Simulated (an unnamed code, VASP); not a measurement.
# LaScO3: results and run times by method

The system is a crystal of composition LaScO3.

Cell: 5 atoms, space group Pm-3m, edges of 4.048 Å, angles of 90°, 13.27 Å³ per atom. Single points with forces and stress, run with the unnamed code. Settings: no spin polarisation.

| Method | Basis | k mesh | Gap (eV) | Pressure (GPa) | Wall time | Hardware | Notes |
| --- | --- | --- | --- | --- | --- | --- | --- |
| PBE | PAW, 420 eV | 4×4×4 | 2.85 | 2.7 | 0.49 s | 4 threads, Arm Neoverse V2 |  |
| r²SCAN | PAW, 500 eV | 6×6×6 | 3.29 | 0.0 | 2.9 s | 2 threads, Arm Neoverse V2 | also bands on a path |
| HF | PAW, 420 eV | 4×4×4 | 11.96 | 5.4 | 24 s | 1 × NVIDIA H100 + 2 threads, AMD EPYC 7R13 (Zen 3) | also bands on a path |
| HSE06 | PAW, 420 eV | 4×4×4 | 4.19 | −1.1 | 14 s | 4 threads, Arm Neoverse V2 |  |
| PBE0 | PAW, 420 eV | 4×4×4 | 4.92 | −1.2 | 25 s | 1 × NVIDIA H100 + 2 threads, AMD EPYC 7R13 (Zen 3) | also bands on a path |

No ratio to PBE is drawn for r²SCAN, HSE06 or PBE0, because of different hardware or settings or a very short run. The gap is 1.34 eV wider with HSE06 than with PBE.

Another cell: 5 atoms, space group Pm-3m, edges of 4.079 Å, angles of 90°, 13.57 Å³ per atom. Single point, computed with VASP 6.6.1. Settings: plane waves to 450 eV with PAW (La_GW, O_GW, Sc_sv_GW); a 4×4×4 k mesh; no spin polarisation; G₀W₀@PBE (361 bands; screening to 170 eV; PRECFOCK = Fast) with 1 MPI rank on an Intel Xeon 6975P-C (Granite Rapids). Result: gap 3.83 eV.

The 3.83 eV of G₀W₀@PBE is a quasiparticle gap; its starting point has 2.84 eV.

Starting cell: 5 atoms, space group Pm-3m, edges of 4.071 Å, angles of 90°, 13.49 Å³ per atom. Relaxations of cell and atoms, run with the unnamed code. Further output: fields on a grid. Settings: a 6×6×6 k mesh; no spin polarisation. Each one ran with 2 threads of an AMD EPYC 7R13 (Zen 3).

| Method | Basis | Relaxed volume (Å³/atom) | Gap (eV) | Wall time |
| --- | --- | --- | --- | --- |
| LDA | PAW, 420 eV | 12.68 | 2.77 | 5.5 s |
| r²SCAN | PAW, 500 eV | 13.27 | 3.29 | 7.0 s |

Each step of the G₀W₀@PBE run was launched with `mpirun -np 1 vasp_std > vasp.out`.

Each time is the wall time of a single run on a shared host, where other jobs can slow it. Other jobs may have used the GPU too. The unnamed code was a development build of December 2026, and later builds may differ in speed. Gaps are read on the k mesh, which can miss the band edges. The results hold for the settings shown, and need not be converged.
